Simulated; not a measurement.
# GaNHSeCl: results and run times by method

GaNHSeCl has 5 atoms, and is taken here as neutral and with spin multiplicity 1. A run at the r²SCAN-D4/def2-SVP level (101 basis functions) needed 1.3 s, on 1 thread of an AMD EPYC 9R45 (Zen 5).

Neighbour distances include: Ga–Se 2.39 Å, Se–Cl 2.21 Å, Ga–Cl 2.71 Å, Ga–N 1.75 Å. Single points, run with an electronic-structure code. Each one ran with 1 thread of an AMD EPYC 9R45 (Zen 5).
- r²SCAN-D4 (def2-SVP, 101 functions; no search from other starts): 1.3 s; energy −4841.13663 hartree, HOMO–LUMO gap 1.50 eV
- HF (STO-3G, 51 functions): 0.38 s; energy −4783.31787 hartree

No cost ratio is given, since the runs differ in settings.

The r²SCAN-D4/def2-SVP run was launched with `dft run input.yaml --threads 1 --pin off --max-ram 2610MiB --events-out events.jsonl --progress --plain --runs-dir runs`.

Each time is the wall time of a single run on a shared host, where other jobs can slow it. The times of the program are those of a development build of December 2026. Unless noted, its times include a search for a lower state from other starts. Results belong to these settings; their convergence is not shown here.
